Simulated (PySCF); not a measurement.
# How long does PBE0 take for C5H8FNO?

C5H8FNO (SMILES CC(F)OCCC#N) has 16 atoms, and is taken here as neutral and with spin multiplicity 1. An NMR calculation at the PBE0/pcSseg-1 level (176 basis functions) finished in 20 s in PySCF, on 1 thread of an Arm Neoverse V2.

Neighbour distances include: C–F 1.39 Å, C–O 1.37 to 1.42 Å, C–N 1.14 Å, C–C 1.44 to 1.53 Å. NMR calculations, run with PySCF 2.14.0 (with in-house routines). Settings: pcSseg-1 (176 functions); density fitting. Hardware for each run: 1 thread of an Arm Neoverse V2.
- PBE0: 20 s; mean C shielding 117.6 ppm, mean H shielding 28.78 ppm, HOMO–LUMO gap 9.46 eV
- ωB97X-D (also field gradients): 26 s; mean C shielding 117.5 ppm, mean H shielding 28.90 ppm, HOMO–LUMO gap 13.25 eV

No cost ratio is given, since the runs differ in settings.

Times are wall-clock times, each measured once on a shared host, where other jobs can slow it. Results belong to these settings; their convergence is not shown here.
